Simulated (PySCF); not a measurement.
# PbH3 at 4 levels of theory: results, times and hardware

PbH3 has 4 atoms, and is taken here with a charge of +1 and with spin multiplicity 1. A run at the CAM-B3LYP level (41 basis functions) finished in 0.90 s in PySCF, on 2 threads of an Arm Neoverse V1, building on an earlier run. Every run below took under ten seconds.

Neighbour distances: Pb–H 1.74 Å. Single points with forces, computed with PySCF 2.14.0. Settings: Pb def2-SVP with ECP60, H def2-SVP (41 functions); density fitting; started from an earlier run. Each one ran with 2 threads of an Arm Neoverse V1.
- BP86: 0.80 s; energy −194.45517 hartree, HOMO–LUMO gap 4.57 eV
- TPSS: 1.1 s; energy −194.25349 hartree, HOMO–LUMO gap 4.90 eV
- r²SCAN: 1.1 s; energy −194.38751 hartree, HOMO–LUMO gap 5.15 eV
- CAM-B3LYP: 0.90 s; energy −194.26510 hartree, HOMO–LUMO gap 8.82 eV

No ratio to BP86 is drawn for TPSS, r²SCAN or CAM-B3LYP, because of a start from an earlier run.

The CAM-B3LYP run was launched with `OMP_NUM_THREADS=2 python run.py`.

Each time is the wall time of a single run on a shared host, where other jobs can slow it. The results hold for the settings shown, and need not be converged.
